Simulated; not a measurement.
# How long does HSE06 take for GeSi31C32?

The system is a supercell of composition GeSi31C32 with a charge of −1 per cell. A run at the HSE06 level (64 atoms, 1×1×1 shifted k mesh) took 4.6 min, on 7 threads of an Arm Neoverse V2. Every run below took under five minutes.

Cell: 64 atoms, edges of 8.714 Å, angles of 90°, 10.34 Å³ per atom. Single points with forces, populations and analysis of states, run with an electronic-structure code. Settings: a 1×1×1 shifted k mesh; spin-polarised; symmetry off. Each one ran with 7 threads of an Arm Neoverse V2.

| Method | Basis | Gap (eV) | Largest force (eV/Å) | Net moment (μB) | Wall time |
| --- | --- | --- | --- | --- | --- |
| r²SCAN | PAW, 500 eV | 0.17 | 0.057 | 1.00 | 60 s |
| HSE06 | PAW, 420 eV | – | 0.053 | – | 4.6 min |

No cost ratio is given, since the runs differ in settings. At one k point in this cell, the results of HSE06 may be off.

Times are wall-clock times, each measured once on a host shared with other jobs, which makes it rough. The times of the program are those of a development build of December 2026. With spin, its times can include a search for a lower state. Gaps lie between the cell's highest filled and lowest empty level on the k mesh. The 1×1×1 mesh is coarse, and a denser one would cost more. Some runs may not have reached the lowest state. The results hold for the settings shown, and need not be converged.
